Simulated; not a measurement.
# C5H12OS: results and run times by method

C5H12OS (SMILES CCOC(C)SC) has 19 atoms, and is taken here as neutral and with spin multiplicity 1. A run at the CCSD(T)/def2-SVP level (162 basis functions) finished in 59 s, on 4 threads of an Arm Neoverse V1. Every run below took under five minutes.

Neighbour distances: C–S 1.82 to 1.86 Å, C–O 1.40 to 1.42 Å, C–C 1.52 Å, C–H 1.10 to 1.11 Å. Single points, computed with an electronic-structure code. Each run used 4 threads of an Arm Neoverse V1.
- MP2 (def2-TZVPP, 396 functions; 11 frozen orbitals): 14 s; energy −670.11852 hartree, correlation energy −1.29425 hartree
- CCSD(T) (def2-SVP, 162 functions; 11 frozen orbitals): 59 s; energy −669.53699 hartree, correlation energy −1.15676 hartree

No ratio is drawn from the two times, since the runs differ in settings.

Another geometry was used too. Neighbour distances: C–S 1.82 to 1.86 Å, C–O 1.38 to 1.42 Å, C–C 1.52 Å, C–H 1.08 to 1.10 Å. Single point, computed with an electronic-structure code. Settings: def2-SVP (162 functions); no search from other starts. r²SCAN-D4 took 2.5 s on 4 threads of an Arm Neoverse V1. Result: energy −670.64793 hartree.

The CCSD(T)/def2-SVP run was launched with `dft run input.yaml --threads 4 --pin off --max-ram 7830MiB --events-out events.jsonl --progress --plain --runs-dir runs`.

Times are wall-clock times, each measured once on a host shared with other jobs, which makes it rough. The program was a development build of December 2026, and later builds may differ in speed. Unless noted, its times include a search for a lower state from other starts. The results hold for the settings shown, and need not be converged.
